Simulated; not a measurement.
The cost of calculations on C18H14S2

C18H14S2 (SMILES Sc1ccc(-c2ccc(-c3ccc(S)cc3)cc2)cc1) has 34 atoms, and is taken here as neutral and with spin multiplicity 1. A run at the RPA@PBE/def2-SVP level (358 basis functions) needed 15 s, on one NVIDIA H100 GPU and 2 threads of an AMD EPYC 7R13 (Zen 3), building on an earlier run.

Neighbour distances: C–S 1.77 Å, C–C 1.40 to 1.48 Å, S–H 1.36 Å, C–H 1.10 Å. Single points, run with an electronic-structure code. Settings: no search from other starts. Each run used one NVIDIA H100 GPU and 2 threads of an AMD EPYC 7R13 (Zen 3).

Method     Basis                      Energy (hartree)  Correlation energy (hartree)  HOMO–LUMO gap (eV)  Wall time  Notes
PBE-D4     def2-SVP (358 functions)   −1488.82368       –                             2.85                13 s       started from an earlier run
r²SCAN-D4  def2-TZVP (716 functions)  −1490.57146       –                             3.06                7.5 s      density fitting; started from an earlier run
HF         6-31G (216 functions)      −1484.48456       –                             9.57                9.0 s
B3LYP-D4   6-31G (216 functions)      −1490.59086       –                             4.30                10 s
PBE0-D4    def2-SVP (358 functions)   −1488.94867       –                             4.44                14 s       started from an earlier run
MP2        def2-SVP (358 functions)   −1486.69221       −2.60441                      –                   12 s       28 frozen orbitals; started from an earlier run
RPA@PBE    def2-SVP (358 functions)   −1488.00059       −4.05490                      –                   15 s       28 frozen orbitals; started from an earlier run

No ratio to PBE-D4/def2-SVP is drawn for the higher levels, because of different settings or a start from an earlier run.

The RPA@PBE/def2-SVP run was launched with:
    dft run in.yaml --threads 2 --pin off --events-out ev --progress --plain --max-ram 32768MiB --backend cuda --devices 0, --max-vram 18GiB

Each time is the wall time of a single run on a host shared with other jobs, which makes it rough. Other jobs may have used the GPU too. The program was a development build of December 2026, and later builds may differ in speed. The results hold for the settings shown, and need not be converged.
